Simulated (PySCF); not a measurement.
# C6H13: results and run times by method

C6H13 (SMILES CCC[C+](C)C) has 19 atoms, and is taken here with a charge of +1 and with spin multiplicity 1. A TDDFT calculation at the PBE0/def2-SVPD level (224 basis functions) finished in 25 s in PySCF, on 1 thread of an Intel Xeon Platinum 8375C (Ice Lake).

Neighbour distances: C–C 1.45 to 1.53 Å, C–H 1.09 to 1.10 Å. TDDFT calculation with polarisability, computed with PySCF 2.14.0 (with in-house routines). Settings: def2-SVPD (224 functions); density fitting. PBE0 (6 singlets and 2 triplets) took 25 s on 1 thread of an Intel Xeon Platinum 8375C (Ice Lake). Result: lowest singlet excitation 4.37 eV, HOMO–LUMO gap 5.42 eV.

Another geometry was used too. Neighbour distances: C–C 1.46 to 1.52 Å, C–H 1.10 to 1.12 Å. Single point, run with PySCF 2.14.0 (with in-house routines). Settings: def2-TZVP (264 functions); density fitting. ωB97X-D3(BJ) took 8.6 s on 1 thread of an AMD EPYC 9R45 (Zen 5). Result: energy −236.40462 hartree, HOMO–LUMO gap 10.21 eV.

Each time is the wall time of a single run on a shared host, where other jobs can slow it. Results belong to these settings; their convergence is not shown here.
